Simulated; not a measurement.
Timings for CH2FGaOS: LDA, CCSD(T) and more

CH2FGaOS has 7 atoms, and is taken here as neutral and with spin multiplicity 1. A run at the CCSD(T)/def2-TZVPP level (211 basis functions) finished in 1.9 min, on 4 threads of an Arm Neoverse V1.

Neighbour distances include: Ga–S 2.71 Å, Ga–F 1.76 Å, Ga–C 1.96 Å, C–S 1.64 Å. Single points, run with an electronic-structure code. Hardware for each run: 4 threads of an Arm Neoverse V1.

Method      Basis                       Energy (hartree)  Correlation energy (hartree)  HOMO–LUMO gap (eV)  Dipole (D)  Wall time  Notes
LDA         def2-TZVPP (211 functions)  −2531.65064       –                             3.08                –           1.1 s
BLYP-D4     def2-TZVPP (211 functions)  −2537.61615       –                             3.14                –           1.7 s
B97M-V      def2-TZVPP (211 functions)  −2537.03156       –                             3.62                –           7.0 s
r²SCAN-D4   def2-TZVPP (211 functions)  −2537.42742       –                             3.49                3.11        4.5 s      also forces
HSE06-D4    def2-TZVPP (211 functions)  −2536.93397       –                             4.43                –           3.0 s
PBE0-D4     def2-TZVPP (211 functions)  −2536.95102       –                             5.21                –           2.8 s
r²SCANh-D4  def2-TZVPP (211 functions)  −2537.39976       –                             4.26                –           4.8 s
PBE-QIDH    def2-TZVPP (211 functions)  −2536.49292       –                             –                   –           4.9 s      17 frozen orbitals
MP2         def2-QZVPP (390 functions)  −2535.65938       −1.35422                      –                   –           17 s       17 frozen orbitals
RPA@PBE     def2-TZVPP (211 functions)  −2535.75758       −1.60250                      –                   –           4.0 s      17 frozen orbitals
CCSD(T)     def2-TZVPP (211 functions)  −2535.33919       −1.09566                      –                   –           1.9 min    17 frozen orbitals

At the same numerical settings on the same kind of machine, PBE-QIDH/def2-TZVPP took about 4.7 times as long as LDA/def2-TZVPP, RPA@PBE/def2-TZVPP about 3.8 times and CCSD(T)/def2-TZVPP about 110 times. No ratio to LDA/def2-TZVPP is drawn for r²SCAN-D4/def2-TZVPP or MP2/def2-QZVPP, since the runs differ in settings.

The CCSD(T)/def2-TZVPP run was launched with:
    dft run in.yaml --threads 4 --pin off --events-out ev --progress --plain --max-ram 10444MiB

Times are wall-clock times, each measured once on a shared host, where other jobs can slow it. The times of the program are those of a development build of December 2026. Unless noted, its times include a search for a lower state from other starts. The results hold for the settings shown, and need not be converged.
